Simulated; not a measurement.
# Timings for Ag3S: PBE, CCSD(T) and more

Ag3S has 4 atoms, and is taken here with a charge of +1 and with spin multiplicity 1. A run at the CCSD(T)/def2-TZVP level (157 basis functions) needed 3.5 min, on 4 threads of an Intel Xeon at 2.5 GHz, building on an earlier run. Every run below took under five minutes.

Neighbour distances: Ag–S 2.40 Å. Single points, run with an electronic-structure code. Settings: def2-TZVP (157 functions); no search from other starts; core potential; started from an earlier run. Each one ran with 4 threads of an Intel Xeon at 2.5 GHz.

| Method | Energy (hartree) | Correlation energy (hartree) | HOMO–LUMO gap (eV) | Wall time | Notes |
| --- | --- | --- | --- | --- | --- |
| LDA | −836.88275 | – | 2.57 | 3.8 s |  |
| PBE-D4 | −838.90161 | – | 2.58 | 6.5 s |  |
| r²SCAN-D4 | −839.14571 | – | 2.92 | 13 s |  |
| HF | −835.78982 | – | 9.05 | 6.0 s |  |
| B3LYP-D4 | −839.21036 | – | 3.89 | 8.0 s |  |
| PBE0-D4 | −838.87995 | – | 4.39 | 8.6 s |  |
| r²SCAN0-D4 | −839.02591 | – | 4.62 | 14 s |  |
| RPA@PBE | −837.80163 | −2.09534 | – | 12 s | 5 frozen orbitals |
| CCSD(T) | −837.32998 | −1.54016 | – | 3.5 min | 5 frozen orbitals |

No ratio to PBE-D4 is drawn for the higher levels, because of a start from an earlier run.

The CCSD(T) run was launched with `dft run in.yaml --threads 4 --pin off --events-out ev --progress --plain --max-ram 3916MiB`.

Each time is the wall time of a single run on a shared host, where other jobs can slow it. The program was a development build of December 2026, and later builds may differ in speed. The results hold for the settings shown, and need not be converged.
